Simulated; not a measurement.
# The cost of calculations on CH6BFGeSi

CH6BFGeSi (SMILES [F][Ge]1([SiH3])[BH][CH2]1) has 11 atoms, and is taken here as neutral and with spin multiplicity 3, which need not be its ground state. A run at the B2GP-PLYP/6-31G* level (104 basis functions) finished in 8.5 s, on 4 threads of an Intel Xeon Platinum 8488C (Sapphire Rapids).

Neighbour distances include: Ge–Si 2.40 Å, Ge–F 1.75 Å, Ge–C 2.37 Å, B–Ge 1.97 Å. Single point with forces, computed with an electronic-structure code. Settings: 6-31G* (104 functions); unrestricted. B2GP-PLYP (17 frozen orbitals) took 8.5 s on 4 threads of an Intel Xeon Platinum 8488C (Sapphire Rapids). Result: energy −2531.56250 hartree.

Another geometry was used too. Neighbour distances include: Ge–Si 2.43 Å, Ge–F 1.61 Å, B–Ge 2.08 Å, B–C 1.29 Å. The geometry need not be a minimum. Single point, computed with an electronic-structure code. Settings: ANO-RCC-VTZP (251 functions); unrestricted; density fitting. r²SCANh took 16 s on 4 threads of an Intel Xeon Platinum 8488C (Sapphire Rapids). Result: energy −2555.18972 hartree.

The B2GP-PLYP/6-31G* run was launched with `dft run in.yaml --threads 4 --pin off --events-out ev --progress --plain --max-ram 10444MiB`.

Times are wall-clock times, each measured once on a shared host, where other jobs can slow it. The program was a development build of December 2026, and later builds may differ in speed. Unless noted, its times include a search for a lower state from other starts. Results belong to these settings; their convergence is not shown here.
